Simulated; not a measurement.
# What r²SCAN and CCSD(T) cost for BSiH4OCl3

BSiH4OCl3 (SMILES Cl[SiH2][OH+][BH-](Cl)Cl) has 10 atoms, and is taken here as neutral and with spin multiplicity 1. A run at the CCSD(T)/def2-SVP level (120 basis functions) needed 26 s, on 2 threads of an Intel Xeon Platinum 8175M (Skylake).

Neighbour distances include: Si–Cl 2.07 Å, B–Cl 1.82 to 1.86 Å, Si–O 1.76 Å, B–O 1.59 Å. Single points, computed with an electronic-structure code. Each one ran with 2 threads of an Intel Xeon Platinum 8175M (Skylake).

| Method | Basis | Energy (hartree) | Correlation energy (hartree) | Wall time | Notes |
| --- | --- | --- | --- | --- | --- |
| MP2 | def2-TZVPP (286 functions) | −1770.62649 | −1.05139 | 22 s | 22 frozen orbitals |
| CCSD(T) | def2-SVP (120 functions) | −1769.74007 | −0.86266 | 26 s | 22 frozen orbitals |

No cost ratio is given, since the runs differ in settings.

Another geometry was used too. Neighbour distances include: Si–Cl 2.02 Å, B–Cl 1.82 Å, Si–O 1.70 Å, B–O 1.56 Å. Single point, computed with an electronic-structure code. Settings: def2-SVP (120 functions); no search from other starts. r²SCAN-D4 took 4.5 s on 2 threads of an Intel Xeon Platinum 8175M (Skylake). Result: energy −1771.97589 hartree, HOMO–LUMO gap 6.23 eV.

The CCSD(T)/def2-SVP run was launched with `dft run input.yaml --threads 2 --pin off --max-ram 5220MiB --events-out events.jsonl --progress --plain --runs-dir runs`.

Times are wall-clock times, each measured once on a shared host, where other jobs can slow it. The program was a development build of December 2026, and later builds may differ in speed. Unless noted, its times include a search for a lower state from other starts. The results hold for the settings shown, and need not be converged.
